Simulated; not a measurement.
# How long does r²SCAN take for W32N?

The system is a supercell of composition W32N. A run at the r²SCAN level (33 atoms, 2×2×2 k mesh) finished in 25 s, on 8 threads of an Arm Neoverse V1. Every run below took under five minutes.

Cell: 33 atoms, edges of 9.006 Å, angles of 60°, 15.65 Å³ per atom. Single points with forces, run with an electronic-structure code. Settings: no spin polarisation. Each run used 8 threads of an Arm Neoverse V1.

| Method | Basis | k mesh | Gap (eV) | Largest force (eV/Å) | Wall time |
| --- | --- | --- | --- | --- | --- |
| PBE | PAW (an earlier set), 420 eV | 4×4×4 | none | 0.301 | 1.9 min |
| r²SCAN | PAW (an earlier set), 500 eV | 2×2×2 | none | 0.127 | 25 s |

No ratio is drawn from the two times, since the runs differ in settings.

The r²SCAN run was launched with `dft run input.yaml --threads 8 --pin off --max-ram 18841MiB --backend cpu --events-out ev --progress --plain --runs-dir out`.

Each time is the wall time of a single run on a host shared with other jobs, which makes it rough. The program was a development build of December 2026, and later builds may differ in speed. Results belong to these settings; their convergence is not shown here.
